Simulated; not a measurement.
# Al3P3H6F6 at 9 levels of theory: results, times and hardware

Al3P3H6F6 has 18 atoms, and is taken here as neutral and with spin multiplicity 1. A run at the CCSD(T)/def2-SVP level (222 basis functions) took 3.7 s, on one NVIDIA H100 GPU and 2 threads of an AMD EPYC 7R13 (Zen 3), building on an earlier run. Every run below took under ten seconds.

Neighbour distances: Al–P 2.41 to 2.42 Å, Al–F 1.68 to 1.69 Å, P–H 1.42 to 1.43 Å. Single points, computed with an electronic-structure code. Settings: no search from other starts.

| Method | Basis | Energy (hartree) | Correlation energy (hartree) | HOMO–LUMO gap (eV) | Dipole (D) | Wall time | Hardware | Notes |
| --- | --- | --- | --- | --- | --- | --- | --- | --- |
| PBE-D4 | def2-TZVP (444 functions) | −2353.51458 | – | 4.82 | – | 1.8 s | 1 × NVIDIA H100 + 2 threads, AMD EPYC 7R13 (Zen 3) | density fitting; started from an earlier run |
| r²SCAN-D4 | def2-TZVP (444 functions) | −2354.57037 | – | 5.28 | 3.20 | 3.0 s | 1 × NVIDIA H100 + 2 threads, AMD EPYC 7R13 (Zen 3) | density fitting; started from an earlier run; also forces |
| HF | STO-3G (90 functions) | −2319.92737 | – | 16.95 | – | 1.3 s | 2 threads, AMD EPYC 7R13 (Zen 3) |  |
| PBE0-D4 | def2-TZVP (444 functions) | −2353.67037 | – | 6.82 | – | 2.0 s | 1 × NVIDIA H100 + 2 threads, AMD EPYC 7R13 (Zen 3) | density fitting; started from an earlier run |
| r²SCAN0-D4 | def2-TZVP (444 functions) | −2354.46141 | – | 7.09 | – | 2.6 s | 1 × NVIDIA H100 + 2 threads, AMD EPYC 7R13 (Zen 3) | density fitting; started from an earlier run |
| PBE-QIDH | def2-TZVP (444 functions) | −2353.06130 | – | – | – | 3.4 s | 1 × NVIDIA H100 + 2 threads, AMD EPYC 7R13 (Zen 3) | 36 frozen orbitals; density fitting; started from an earlier run |
| MP2 | def2-TZVP (444 functions) | −2351.22113 | −2.18407 | – | – | 2.9 s | 1 × NVIDIA H100 + 2 threads, AMD EPYC 7R13 (Zen 3) | 36 frozen orbitals; started from an earlier run |
| RPA@PBE | def2-TZVP (444 functions) | −2352.29583 | −3.43184 | – | – | 4.5 s | 1 × NVIDIA H100 + 2 threads, AMD EPYC 7R13 (Zen 3) | 36 frozen orbitals; started from an earlier run |
| CCSD(T) | def2-SVP (222 functions) | −2349.44303 | −1.78000 | – | – | 3.7 s | 1 × NVIDIA H100 + 2 threads, AMD EPYC 7R13 (Zen 3) | 36 frozen orbitals; started from an earlier run |

No ratio to PBE-D4/def2-TZVP is drawn for the higher levels, because of different settings or a start from an earlier run.

The CCSD(T)/def2-SVP run was launched with `dft run in.yaml --threads 2 --pin off --events-out ev --progress --plain --max-ram 20480MiB --backend cuda --devices 0, --max-vram 18GiB`.

Each time is the wall time of a single run on a shared host, where other jobs can slow it. Other jobs may have used the GPU too. The times of the program are those of a development build of December 2026. The results hold for the settings shown, and need not be converged.
